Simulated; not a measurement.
# How long does r²SCAN take for Zr8CoO16?

The system is a supercell of composition Zr8CoO16. A run at the r²SCAN level (25 atoms, 1×1×1 shifted k mesh) needed 10 s, on one NVIDIA H100 GPU and 2 threads of an AMD EPYC 7R13 (Zen 3). Every run below took under a minute.

Cell: 25 atoms, edges of 7.357 Å, angles of 121°, 121° and 88.2°, 11.08 Å³ per atom. Single points with forces, run with an electronic-structure code. Settings: a 1×1×1 shifted k mesh; spin-polarised; total moment held. Hardware for each run: one NVIDIA H100 GPU and 2 threads of an AMD EPYC 7R13 (Zen 3).

| Method | Basis | Gap (eV) | Largest force (eV/Å) | Net moment (μB) | Wall time |
| --- | --- | --- | --- | --- | --- |
| LDA | PAW, 420 eV | 0.47 | – | 1.00 | 7.3 s |
| PBE | PAW, 550 eV | 0.81 | 0.022 | 1.00 | 8.2 s |
| r²SCAN | PAW, 500 eV | 1.27 | – | 1.00 | 10 s |

No ratio to PBE is drawn for r²SCAN, since the runs differ in settings.

Each time is the wall time of a single run on a shared host, where other jobs can slow it. Other jobs may have used the GPU too. The times of the program are those of a development build of December 2026. With spin, its times can include a search for a lower state. Gaps lie between the cell's highest filled and lowest empty level on the k mesh. The 1×1×1 mesh is coarse, and a denser one would cost more. The results hold for the settings shown, and need not be converged.
